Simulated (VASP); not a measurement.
# Ac2N3: results and run times by method

The system is a crystal of composition Ac2N3. A run at the r²SCAN level (5 atoms, 8×8×8 k mesh) finished in 77 min in VASP, with 1 MPI rank on an Intel Xeon.

Starting cell: 5 atoms, space group R-3m, edges of 9.192 Å, angles of 25°, 24.41 Å³ per atom. Relaxation of the atoms, run with VASP 6.6.1. Settings: plane waves to 520 eV with PAW (Ac, N); an 8×8×8 k mesh; no spin polarisation. PBEsol took 78 min with 1 MPI rank on an AMD EPYC (Zen 5). Result: no gap.

Another cell: 5 atoms, space group R-3m, edges of 7.742 Å, angles of 30.6°, 21.26 Å³ per atom. Single point with forces and stress, run with VASP 6.6.1. Settings: plane waves to 800 eV with PAW (Ac, N); an 8×8×8 k mesh; no spin polarisation. r²SCAN took 77 min with 1 MPI rank on an Intel Xeon. Result: no gap, pressure −6.1 GPa, largest force 0.018 eV/Å.

The time of r²SCAN includes a first step with PBE, which took 21 min.

Each step of the r²SCAN run was launched with `mpirun -np 1 vasp_std > vasp.out`.

Each time is the wall time of a single run on a shared host, where other jobs can slow it. The results hold for the settings shown, and need not be converged.
